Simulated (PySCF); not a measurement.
Timings for C2H6BBrSi: PBE, B3LYP and more

C2H6BBrSi (SMILES C=CB([SiH3])Br) has 11 atoms, and is taken here as neutral and with spin multiplicity 1. An NMR calculation at the B3LYP/pcSseg-2 level (298 basis functions) needed 48 s in PySCF, on 1 thread of an Arm Neoverse V1.

Neighbour distances include: B–Br 1.92 Å, B–Si 2.03 Å, C–C 1.35 Å, B–C 1.54 Å. NMR calculations, computed with PySCF 2.14.0 (with in-house routines). Settings: pcSseg-2 (298 functions); density fitting. Each run used 1 thread of an Arm Neoverse V1.

Method     Mean C shielding (ppm)  Mean H shielding (ppm)  HOMO–LUMO gap (eV)  Wall time
OPBE       29.6                    25.69                   3.14                58 s
PBE        18.7                    25.68                   3.08                58 s
B3LYP      18.1                    26.00                   4.79                48 s
BHandHLYP  22.9                    26.08                   7.32                47 s
PBE0       22.2                    25.76                   5.15                49 s

With matching settings and hardware, PBE0 took about 0.84 times as long as PBE. A ratio under one can come from fewer iterations or a quieter host.

Times are wall-clock times, each measured once on a shared host, where other jobs can slow it. Results belong to these settings; their convergence is not shown here.
